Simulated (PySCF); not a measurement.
# How long does PBE0 take for C5H4ClN?

C5H4ClN (SMILES C=C1C(Cl)C1C#N) has 11 atoms, and is taken here as neutral and with spin multiplicity 1. An NMR calculation at the PBE0/aug-cc-pVDZ level (201 basis functions) finished in 23 s in PySCF, on 1 thread of an Arm Neoverse V1. Every run below took under a minute.

Neighbour distances: C–Cl 1.76 Å, C–N 1.14 Å, C–C 1.31 to 1.53 Å, C–H 1.08 to 1.09 Å. NMR calculations with field gradients, computed with PySCF 2.14.0 (with in-house routines). Settings: density fitting. Hardware for each run: 1 thread of an Arm Neoverse V1.
- PBE0 (aug-cc-pVDZ, 201 functions): 23 s; mean C shielding 114.8 ppm, mean H shielding 27.05 ppm, HOMO–LUMO gap 6.99 eV
- X3LYP (cc-pVDZ, 122 functions; continuum solvent, dichloromethane): 12 s; mean C shielding 113.6 ppm, mean H shielding 27.09 ppm, HOMO–LUMO gap 6.93 eV

No ratio is drawn from the two times, since the runs differ in settings.

Times are wall-clock times, each measured once on a shared host, where other jobs can slow it. Results belong to these settings; their convergence is not shown here.
